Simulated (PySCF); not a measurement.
# Timings for CH5AsGeN2: CAM-B3LYP, PBE0 and more

CH5AsGeN2 (SMILES N#[C][GeH]([NH2])[AsH2]) has 10 atoms, and is taken here as neutral and with spin multiplicity 1. An NMR calculation at the PBE0/pcSseg-1 level (158 basis functions) needed 25 s in PySCF, on 1 thread of an Arm Neoverse N1.

Neighbour distances include: Ge–As 2.42 Å, Ge–N 1.83 Å, Ge–C 1.93 Å, C–N 1.16 Å. NMR calculations, run with PySCF 2.14.0 (with in-house routines). Settings: pcSseg-1 (158 functions); density fitting. Hardware for each run: 1 thread of an Arm Neoverse N1.
- CAM-B3LYP: 35 s; mean C shielding 54.1 ppm, mean H shielding 29.27 ppm, HOMO–LUMO gap 9.32 eV
- PBE0: 25 s; mean C shielding 57.8 ppm, mean H shielding 29.15 ppm, HOMO–LUMO gap 6.96 eV
- ωB97X-D: 34 s; mean C shielding 57.4 ppm, mean H shielding 29.31 ppm, HOMO–LUMO gap 10.50 eV

Each time is the wall time of a single run on a shared host, where other jobs can slow it. Results belong to these settings; their convergence is not shown here.
